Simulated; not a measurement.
# Timings for C4Na: LDA, CCSD(T) and more

C4Na has 5 atoms, and is taken here with a charge of +1 and with spin multiplicity 1. A run at the CCSD(T)/def2-TZVPP level (156 basis functions) finished in 29 s, on 4 threads of an AMD EPYC 9R45 (Zen 5), building on an earlier run.

Neighbour distances: Na–C 2.46 Å, C–C 1.30 to 1.33 Å. Single points, run with an electronic-structure code. Settings: no search from other starts; started from an earlier run. Each one ran with 4 threads of an AMD EPYC 9R45 (Zen 5).

| Method | Basis | Energy (hartree) | Correlation energy (hartree) | HOMO–LUMO gap (eV) | Wall time | Notes |
| --- | --- | --- | --- | --- | --- | --- |
| LDA | def2-TZVP (156 functions) | −311.96012 | – | – | 0.65 s |  |
| BLYP-D4 | def2-TZVP (156 functions) | −314.21663 | – | – | 1.0 s |  |
| r²SCAN-D4 | def2-TZVP (156 functions) | −314.10797 | – | – | 1.6 s |  |
| PBE0-D4 | def2-TZVP (156 functions) | −313.93203 | – | 1.70 | 1.7 s |  |
| CCSD(T) | def2-TZVPP (156 functions) | −313.64903 | −0.76249 | – | 29 s | 5 frozen orbitals |

No ratio to LDA/def2-TZVP is drawn for r²SCAN-D4/def2-TZVP, PBE0-D4/def2-TZVP or CCSD(T)/def2-TZVPP, because of different settings or a start from an earlier run.

The CCSD(T)/def2-TZVPP run was launched with `dft run in.yaml --threads 4 --pin off --events-out ev --progress --plain --max-ram 3916MiB`.

Each time is the wall time of a single run on a shared host, where other jobs can slow it. The program was a development build of December 2026, and later builds may differ in speed. The results hold for the settings shown, and need not be converged.
